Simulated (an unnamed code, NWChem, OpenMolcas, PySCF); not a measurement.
# Timings for C2H4GaN: PBE, CCSD(T) and more

C2H4GaN (SMILES N=C=[CH][GaH2]) has 8 atoms, and is taken here as neutral and with spin multiplicity 1. A run at the CCSD(T)/def2-TZVPP level (197 basis functions) finished in 1.8 min in the unnamed code, on 2 threads of an Arm Neoverse V1.

Neighbour distances include: Ga–C 1.93 Å, C–N 1.21 Å, C–C 1.31 Å, Ga–H 1.56 Å. Single points, computed with the unnamed code. Each one ran with 2 threads of an Arm Neoverse V1.

| Method | Basis | Energy (hartree) | Correlation energy (hartree) | HOMO–LUMO gap (eV) | Dipole (D) | Wall time | Notes |
| --- | --- | --- | --- | --- | --- | --- | --- |
| LDA | def2-TZVPP (197 functions) | −2054.01689 | – | 3.67 | – | 1.4 s |  |
| BLYP-D4 | def2-TZVPP (197 functions) | −2058.26112 | – | 3.67 | – | 2.4 s |  |
| B97M-V | def2-TZVPP (197 functions) | −2057.85150 | – | 4.09 | – | 11 s |  |
| r²SCAN-D4 | def2-TZVPP (197 functions) | −2058.13600 | – | 4.21 | 1.45 | 6.0 s | also forces |
| HSE06-D4 | def2-TZVPP (197 functions) | −2057.80241 | – | 4.86 | – | 4.0 s |  |
| PBE0-D4 | def2-TZVPP (197 functions) | −2057.81047 | – | 5.62 | – | 3.4 s |  |
| r²SCANh-D4 | def2-TZVPP (197 functions) | −2058.11613 | – | 4.89 | – | 6.5 s |  |
| PBE0-DH | def2-TZVPP (197 functions) | −2057.69533 | – | – | – | 6.5 s | 12 frozen orbitals |
| MP2 | def2-QZVPP (380 functions) | −2056.82598 | −1.02026 | – | – | 24 s | 12 frozen orbitals |
| RPA@PBE | def2-TZVPP (197 functions) | −2056.87567 | −1.17912 | – | – | 5.5 s | 12 frozen orbitals |
| CCSD(T) | def2-TZVPP (197 functions) | −2056.54985 | −0.79038 | – | – | 1.8 min | 12 frozen orbitals |

On like hardware and at like settings, PBE0-DH/def2-TZVPP took about 4.5 times as long as LDA/def2-TZVPP, RPA@PBE/def2-TZVPP about 3.8 times and CCSD(T)/def2-TZVPP about 72 times. No ratio to LDA/def2-TZVPP is drawn for r²SCAN-D4/def2-TZVPP or MP2/def2-QZVPP, since the runs differ in settings.

Neighbour distances include: Ga–C 1.93 Å, C–N 1.21 Å, C–C 1.31 Å, Ga–H 1.56 Å. Single points, run with PySCF 2.14.0. Hardware for each run: 1 thread of an Arm Neoverse V1.

| Method | Basis | Energy (hartree) | Correlation energy (hartree) | HOMO–LUMO gap (eV) | Dipole (D) | Notes |
| --- | --- | --- | --- | --- | --- | --- |
| PBE | def2-SVP (94 functions) | −2057.36153 | – | 3.71 | 1.61 |  |
| r²SCAN | def2-SVP (94 functions) | −2057.73538 | – | 4.19 | 1.58 |  |
| PBE0 | def2-SVP (94 functions) | −2057.40780 | – | 5.59 | 1.57 |  |
| B2PLYP | def2-SVP (94 functions) | −2057.30667 | – | – | – | 12 frozen orbitals |
| MP2 | ccECP-cc-pVDZ (72 functions) | −25.45604 | −0.46587 | – | – | core potential |
| CCSD(T) | def2-SVP (94 functions) | −2056.03205 | −0.67552 | – | – | 12 frozen orbitals |

The geometry is the same as just above. Single points, computed with OpenMolcas 26.06. Settings: def2-SVP (94 functions). Hardware for each run: 1 thread of an Intel Xeon Platinum 8259CL (Cascade Lake).

| Method | Energy (hartree) | Correlation energy (hartree) | HOMO–LUMO gap (eV) | Dipole (D) | Notes |
| --- | --- | --- | --- | --- | --- |
| PBE | −2057.36152 | – | 3.71 | 1.61 | also forces |
| r²SCAN | −2057.73530 | – | 4.19 | 1.58 | also forces |
| HF | −2055.35653 | – | 10.99 | 1.64 | also forces |
| PBE0 | −2057.40780 | – | 5.59 | 1.57 | also forces |
| B2PLYP | −2057.30667 | – | – | – | 12 frozen orbitals |
| MP2 | −2055.98876 | −0.63223 | – | – | 12 frozen orbitals |
| CCSD(T) | −2056.03205 | −0.67552 | – | – | 12 frozen orbitals |

MP2 gives 94 % of the correlation energy of CCSD(T).

The geometry is the same as just above. Single points, computed with NWChem 7.3.0. Settings: def2-SVP (94 functions). Each run used 1 thread of an Intel Xeon Platinum 8488C (Sapphire Rapids).

| Method | Energy (hartree) | Correlation energy (hartree) | HOMO–LUMO gap (eV) | Dipole (D) | Notes |
| --- | --- | --- | --- | --- | --- |
| HF | −2055.35653 | – | – | – | also forces |
| B3LYP | −2057.87277 | – | 5.10 | 1.58 | also forces |
| MP2 | −2055.98876 | −0.63223 | – | – | 12 frozen orbitals; also forces |
| CCSD(T) | −2056.03205 | −0.67552 | – | – | 12 frozen orbitals |

No ratio to HF is drawn for B3LYP, MP2 or CCSD(T), since the runs differ in settings. MP2 gives 94 % of the correlation energy of CCSD(T).

The CCSD(T)/def2-TZVPP run was launched with `dft run in.yaml --threads 2 --pin off --events-out ev --progress --plain --max-ram 4352MiB`.

Times are wall-clock times, each measured once on a host shared with other jobs, which makes it rough. The unnamed code was a development build of December 2026, and later builds may differ in speed. Unless noted, its times include a search for a lower state from other starts. Results belong to these settings; their convergence is not shown here.
